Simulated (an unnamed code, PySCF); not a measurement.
What r²SCAN cost for C4H8O2S

C4H8O2S (SMILES COCC(=S)OC) has 15 atoms, and is taken here as neutral and with spin multiplicity 1.

Neighbour distances: C–S 1.63 Å, C–O 1.32 to 1.42 Å, C–C 1.52 Å, C–H 1.09 to 1.10 Å. Single points, run with the unnamed code. Hardware for each run: 4 threads of an Arm Neoverse V1.

Method     Basis                     Energy (hartree)  Wall time  Notes
r²SCAN-D4  def2-SVP (142 functions)  −705.28270        2.1 s      no search from other starts
HF         STO-3G (47 functions)     −695.08976        0.22 s

No cost ratio is given, since the runs differ in settings.

Another geometry was used too. Neighbour distances: C–S 1.63 Å, C–O 1.32 to 1.41 Å, C–C 1.52 Å, C–H 1.09 to 1.10 Å. TDDFT calculation with polarisability, computed with PySCF 2.14.0 (with in-house routines). Settings: def2-SVPD (217 functions); density fitting; PBE0 (6 singlets and 2 triplets). Result: lowest singlet excitation 3.28 eV, HOMO–LUMO gap 5.04 eV.

The r²SCAN-D4/def2-SVP run was launched with:
    dft run input.yaml --threads 4 --pin off --max-ram 7830MiB --events-out events.jsonl --progress --plain --runs-dir runs

Times are wall-clock times, each measured once on a host shared with other jobs, which makes it rough. The unnamed code was a development build of December 2026, and later builds may differ in speed. Unless noted, its times include a search for a lower state from other starts. Results belong to these settings; their convergence is not shown here.
